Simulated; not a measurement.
# What BLYP and CCSD(T) cost for CH3BClI

CH3BClI has 7 atoms, and is taken here as neutral and with spin multiplicity 1. A run at the CCSD(T)/def2-TZVPP level (196 basis functions) finished in 2.4 min, on 2 threads of an Arm Neoverse V1. Every run below took under five minutes.

Neighbour distances include: C–I 2.24 Å, B–I 2.47 Å, C–Cl 1.73 Å, B–C 1.55 Å. Single points, computed with an electronic-structure code. Each run used 2 threads of an Arm Neoverse V1.

| Method | Basis | Energy (hartree) | Correlation energy (hartree) | HOMO–LUMO gap (eV) | Dipole (D) | Wall time | Notes |
| --- | --- | --- | --- | --- | --- | --- | --- |
| BLYP-D4 | def2-TZVPP (196 functions) | −822.60651 | – | 3.74 | – | 2.9 s | core potential |
| revPBE-D4 | def2-TZVPP (196 functions) | −822.64496 | – | 3.83 | – | 2.7 s | core potential |
| B97M-V | def2-TZVPP (196 functions) | −822.56003 | – | 4.34 | – | 15 s | core potential |
| r²SCAN-D4 | def2-TZVPP (196 functions) | −822.73026 | – | 4.23 | 1.15 | 7.0 s | core potential; also forces |
| HSE06-D4 | def2-TZVPP (196 functions) | −822.45404 | – | 5.08 | – | 4.5 s | core potential |
| LC-ωPBE | def2-TZVPP (196 functions) | −822.54202 | – | 10.66 | – | 3.5 s | core potential |
| PBE0-D4 | def2-TZVPP (196 functions) | −822.46774 | – | 5.85 | – | 4.1 s | core potential |
| PBE-QIDH | def2-TZVPP (196 functions) | −822.21535 | – | – | – | 8.0 s | 11 frozen orbitals; core potential |
| MP2 | def2-QZVPP (356 functions) | −821.65913 | −1.17822 | – | – | 23 s | 11 frozen orbitals; core potential |
| RPA@PBE | def2-TZVPP (196 functions) | −821.82977 | −1.41156 | – | – | 7.5 s | 11 frozen orbitals; core potential |
| CCSD(T) | def2-TZVPP (196 functions) | −821.46957 | −1.00575 | – | – | 2.4 min | 11 frozen orbitals; core potential |
| CCSDT | STO-3G (49 functions) | −7368.91872 | −0.14582 | – | – | 1.6 s | 30 frozen orbitals |

With matching settings and hardware, PBE-QIDH/def2-TZVPP took about 2.8 times as long as BLYP-D4/def2-TZVPP, RPA@PBE/def2-TZVPP about 2.6 times and CCSD(T)/def2-TZVPP about 50 times. No ratio to BLYP-D4/def2-TZVPP is drawn for r²SCAN-D4/def2-TZVPP, MP2/def2-QZVPP or CCSDT/STO-3G, since the runs differ in settings.

The CCSD(T)/def2-TZVPP run was launched with `dft run in.yaml --threads 2 --pin off --events-out ev --progress --plain --max-ram 4352MiB`.

Each time is the wall time of a single run on a host shared with other jobs, which makes it rough. The times of the program are those of a development build of December 2026. Unless noted, its times include a search for a lower state from other starts. Results belong to these settings; their convergence is not shown here.
